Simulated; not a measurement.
# What PBE and CCSD(T) cost for CH2NS

CH2NS has 5 atoms, and is taken here as neutral and with spin multiplicity 2. A run at the CCSD(T)/def2-TZVPP level (132 basis functions) finished in 15 s, on 2 threads of an Intel Xeon Platinum 8488C (Sapphire Rapids). Every run below took under a minute.

Neighbour distances: C–S 1.59 Å, C–N 1.31 Å, N–H 1.01 Å. Single points, run with an electronic-structure code. Settings: def2-TZVPP (132 functions); unrestricted. Each one ran with 2 threads of an Intel Xeon Platinum 8488C (Sapphire Rapids).

| Method | Energy (hartree) | Correlation energy (hartree) | Wall time | Notes |
| --- | --- | --- | --- | --- |
| PBE-D4 | −491.97303 | – | 1.6 s |  |
| r²SCAN-D4 | −492.17266 | – | 2.3 s |  |
| B3LYP-D4 | −492.27453 | – | 2.0 s |  |
| PBE0-D4 | −492.00301 | – | 2.5 s |  |
| ωB97M-V | −492.18933 | – | 5.5 s |  |
| CCSD(T) | −491.57882 | −0.56370 | 15 s | 7 frozen orbitals |

No ratio to PBE-D4 is drawn for the higher levels, because of different settings or searches for a lower state.

The CCSD(T) run was launched with `dft run in.yaml --threads 2 --pin off --events-out ev --progress --plain --max-ram 4352MiB`.

Each time is the wall time of a single run on a shared host, where other jobs can slow it. The program was a development build of December 2026, and later builds may differ in speed. Unless noted, its times include a search for a lower state from other starts. Results belong to these settings; their convergence is not shown here.
